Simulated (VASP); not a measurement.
What PBEsol and r²SCAN cost for Pd3B

The system is a crystal of composition Pd3B. A relaxation of cell and atoms at the r²SCAN level (4 atoms, 5×5×5 k mesh) finished in 1.8 min in VASP, with 1 MPI rank on an AMD EPYC 9R45 (Zen 5). Every run below took under five minutes.

Starting cell: 4 atoms, space group Pm-3m, edges of 3.676 Å, angles of 90°, 12.41 Å³ per atom. Relaxations of cell and atoms, computed with VASP 6.6.1. Settings: plane waves to 600 eV with PAW (B, Pd); a 5×5×5 k mesh; no spin polarisation.

Method  Relaxed volume (Å³/atom)  Gap (eV)  Wall time  Hardware
PBEsol  12.80                     none      20 s       1 MPI rank, Intel Xeon 6975P-C (Granite Rapids)
revPBE  13.60                     none      26 s       1 MPI rank, AMD EPYC 9R45 (Zen 5)
r²SCAN  13.17                     none      1.8 min    1 MPI rank, AMD EPYC 9R45 (Zen 5)

No ratio to PBEsol is drawn for r²SCAN, since the runs differ in hardware and settings. The cell relaxes to 13.17 Å³ per atom with r²SCAN, against 12.80 with PBEsol. The time of r²SCAN includes a first step with PBE, which took 7.2 s.

Each step of the r²SCAN run was launched with:
    mpirun -np 1 vasp_std > vasp.out

Each time is the wall time of a single run on a shared host, where other jobs can slow it. The results hold for the settings shown, and need not be converged.
